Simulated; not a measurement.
What PBE and HSE06 cost for AuCd15Te16

The system is a supercell of composition AuCd15Te16 with a charge of −1 per cell. A run at the HSE06 level (32 atoms, 1×1×1 shifted k mesh) took 17 s, on one NVIDIA H100 GPU and 2 threads of an AMD EPYC 7R13 (Zen 3), building on an earlier run. Every run below took under five minutes.

Cell: 32 atoms, edges of 11.356 Å, angles of 109.5°, 35.23 Å³ per atom. Single points with forces, run with an electronic-structure code. Settings: a 1×1×1 shifted k mesh; no spin polarisation. Each run used one NVIDIA H100 GPU and 2 threads of an AMD EPYC 7R13 (Zen 3).

Method  Basis                         Gap (eV)  Largest force (eV/Å)  Wall time  Notes
LDA     PAW (an earlier set), 420 eV  1.68      0.056                 6.6 s
PBE     PAW (an earlier set), 550 eV  1.84      0.003                 7.5 s
r²SCAN  PAW (an earlier set), 500 eV  2.21      0.033                 8.2 s
HSE06   PAW (an earlier set), 420 eV  –         0.070                 17 s       started from an earlier run; also populations and analysis of states

No ratio to PBE is drawn for r²SCAN or HSE06, since the runs differ in settings. At one k point in this cell, the results of HSE06 may be off.

Another structure of this composition, at the start: 32 atoms, edges of 11.358 Å, angles of 109.5°, 35.25 Å³ per atom. Relaxation of the atoms, computed with an electronic-structure code. Further output: fields on a grid. Settings: plane waves to 500 eV with PAW; a 2×2×2 shifted k mesh; no spin polarisation. r²SCAN took 4.2 min on 8 threads of an Intel Xeon Platinum 8259CL (Cascade Lake). Result: gap 2.23 eV.

The r²SCAN (relaxation) run was launched with:
    dft run input.yaml --threads 8 --pin off --max-ram 20480MiB --backend cpu --events-out ev --progress --plain --runs-dir out

Each time is the wall time of a single run on a shared host, where other jobs can slow it. Other jobs may have used the GPU too. The times of the program are those of a development build of December 2026. Gaps lie between the cell's highest filled and lowest empty level on the k mesh. Results belong to these settings; their convergence is not shown here.
